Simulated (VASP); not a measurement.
# RbVBr3 at 2 levels of theory: results, times and hardware

The system is a crystal of composition RbVBr3. A run at the r²SCAN level (10 atoms, 5×5×5 k mesh) took 37 min in VASP, with 1 MPI rank on an Intel Xeon Platinum 8481C (Sapphire Rapids).

Cell: 10 atoms, space group P6_3/mmc, edges of 7.408, 7.408 and 6.280 Å, angles of 90°, 90° and 120°, 29.85 Å³ per atom. Single points with forces and stress, computed with VASP 6.6.1. Settings: plane waves to 520 eV with PAW (Br, Rb_sv, V_sv).
- PBE (4×4×5 mesh; spin-polarised; also populations): 14 min with 1 MPI rank on an Intel Xeon Platinum 8375C (Ice Lake); gap 0.33 eV, pressure 0.7 GPa, largest force 0.280 eV/Å, net moment 6.00 μB
- r²SCAN (5×5×5 mesh; no spin polarisation): 37 min with 1 MPI rank on an Intel Xeon Platinum 8481C (Sapphire Rapids); no gap, pressure −2.1 GPa, largest force 0.464 eV/Å

No cost ratio is given, since the runs differ in hardware and settings. The time of r²SCAN includes a first step with PBE, which took 7.0 min.

Each step of the r²SCAN run was launched with `mpirun -np 1 vasp_std > vasp.out`.

Times are wall-clock times, each measured once on a shared host, where other jobs can slow it. Gaps are read on the k mesh, which can miss the band edges. The results hold for the settings shown, and need not be converged.
